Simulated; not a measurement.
# The cost of calculations on C12H10F12FeO6

C12H10F12FeO6 has 41 atoms, and is taken here as neutral and with spin multiplicity 5, which need not be its ground state. A run at the RPA@PBE/def2-SVP level (501 basis functions) finished in 27 s, on one NVIDIA H100 GPU and 2 threads of an AMD EPYC 7R13 (Zen 3), building on an earlier run. Every run below took under a minute.

Neighbour distances include: Fe–O 2.00 to 2.20 Å, C–F 1.34 to 1.37 Å, C–O 1.27 to 1.43 Å, C–C 1.41 to 1.54 Å. Single points, computed with an electronic-structure code. Settings: unrestricted; no search from other starts. Each run used one NVIDIA H100 GPU and 2 threads of an AMD EPYC 7R13 (Zen 3).

| Method | Basis | Energy (hartree) | Correlation energy (hartree) | Wall time | Notes |
| --- | --- | --- | --- | --- | --- |
| PBE-D4 | def2-SVP (501 functions) | −3372.56227 | – | 18 s | density fitting; started from an earlier run |
| r²SCAN-D4 | def2-SVP (501 functions) | −3373.92181 | – | 15 s | density fitting; started from an earlier run |
| HF | 6-31G (317 functions) | −3364.36556 | – | 20 s |  |
| B3LYP-D4 | def2-SVP (501 functions) | −3374.96032 | – | 23 s | density fitting; started from an earlier run |
| PBE0 | cc-pVDZ (513 functions) | −3374.43559 | – | 12 s | density fitting |
| r²SCAN0-D4 | def2-SVP (501 functions) | −3373.58312 | – | 25 s | density fitting; started from an earlier run |
| MP2 | def2-SVP (501 functions) | −3368.61235 | −5.17064 | 27 s | 35 frozen orbitals; started from an earlier run |
| RPA@PBE | def2-SVP (501 functions) | −3370.79387 | −7.78296 | 27 s | 35 frozen orbitals; started from an earlier run |

No ratio to PBE-D4/def2-SVP is drawn for the higher levels, because of different settings or a start from an earlier run.

The RPA@PBE/def2-SVP run was launched with `dft run in.yaml --threads 2 --pin off --events-out ev --progress --plain --max-ram 32768MiB --backend cuda --devices 0, --max-vram 18GiB`.

Times are wall-clock times, each measured once on a shared host, where other jobs can slow it. Other jobs may have used the GPU too. The program was a development build of December 2026, and later builds may differ in speed. The results hold for the settings shown, and need not be converged.
